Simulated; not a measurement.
# The cost of calculations on InPH6O3

InPH6O3 (SMILES O[P+](O)(O)[InH3-]) has 11 atoms, and is taken here as neutral and with spin multiplicity 1. A run at the r²SCAN-D4/def2-SVP level (116 basis functions) needed 2.4 s, on 2 threads of an Arm Neoverse V1. Every run below took under ten seconds.

Neighbour distances: In–P 2.65 Å, P–O 1.59 to 1.60 Å, In–H 1.69 to 1.70 Å, O–H 0.96 Å. Single points, computed with an electronic-structure code. Each run used 2 threads of an Arm Neoverse V1.

| Method | Basis | Energy (hartree) | HOMO–LUMO gap (eV) | Wall time | Notes |
| --- | --- | --- | --- | --- | --- |
| r²SCAN-D4 | def2-SVP (116 functions) | −760.43024 | 5.86 | 2.4 s | no search from other starts; core potential |
| HF | STO-3G (57 functions) | −6244.76322 | – | 0.56 s |  |

No ratio is drawn from the two times, since the runs differ in settings.

The r²SCAN-D4/def2-SVP run was launched with `dft run input.yaml --threads 2 --pin off --max-ram 5220MiB --events-out events.jsonl --progress --plain --runs-dir runs`.

Times are wall-clock times, each measured once on a host shared with other jobs, which makes it rough. The times of the program are those of a development build of December 2026. Unless noted, its times include a search for a lower state from other starts. Results belong to these settings; their convergence is not shown here.
